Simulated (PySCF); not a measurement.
# The cost of calculations on C6H9NO

C6H9NO (SMILES CC(C)C(=O)CC#N) has 17 atoms, and is taken here as neutral and with spin multiplicity 1. A TDDFT calculation at the PBE0/def2-SVPD level (235 basis functions) finished in 33 s in PySCF, on 1 thread of an Arm Neoverse V2.

Neighbour distances: C–O 1.20 Å, C–N 1.14 Å, C–C 1.44 to 1.53 Å, C–H 1.09 Å. TDDFT calculations with polarisability, run with PySCF 2.14.0 (with in-house routines). Settings: density fitting. Each one ran with 1 thread of an Arm Neoverse V2.
- B97-2 (IGLO-II, 230 functions; 1 singlet and 5 triplets; also fields on a grid): 30 s; lowest singlet excitation 4.47 eV, HOMO–LUMO gap 6.33 eV
- PBE0 (def2-SVPD, 235 functions; 6 singlets and 2 triplets): 33 s; lowest singlet excitation 4.41 eV, HOMO–LUMO gap 6.63 eV

No cost ratio is given, since the runs differ in settings.

Each time is the wall time of a single run on a shared host, where other jobs can slow it. The results hold for the settings shown, and need not be converged.
